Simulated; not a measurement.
# LiSnCPO7: results and run times by method

The system is a periodic cell of composition LiSnCPO7. A run at the r²SCAN level (22 atoms, 5×4×3 k mesh) took 4.1 min, on 1 thread of an Arm Neoverse V1. Every run below took under five minutes.

Cell: 22 atoms, space group P2_1, edges of 5.234, 6.548 and 8.957 Å, angles of 90°, 93.9° and 90°, 13.92 Å³ per atom. Single points with forces, stress, populations and field gradients, computed with an electronic-structure code. Settings: a 5×4×3 k mesh; no spin polarisation. Each one ran with 1 thread of an Arm Neoverse V1.

| Method | Basis | Gap (eV) | Pressure (GPa) | Largest force (eV/Å) | Wall time | Notes |
| --- | --- | --- | --- | --- | --- | --- |
| PBE | PAW, 420 eV | 3.04 | −0.2 | 0.543 | 2.2 min |  |
| r²SCAN | PAW, 500 eV | 3.62 | −4.9 | 1.214 | 4.1 min | also fields on a grid |

No ratio is drawn from the two times, since the runs differ in settings. The forces show that the atoms are well away from equilibrium.

The r²SCAN run was launched with `dft run input.yaml --threads 1 --pin off --max-ram 2560MiB --backend cpu --events-out ev --progress --plain --runs-dir out`.

Times are wall-clock times, each measured once on a shared host, where other jobs can slow it. The program was a development build of December 2026, and later builds may differ in speed. Gaps are read on the k mesh, which can miss the band edges. Results belong to these settings; their convergence is not shown here.
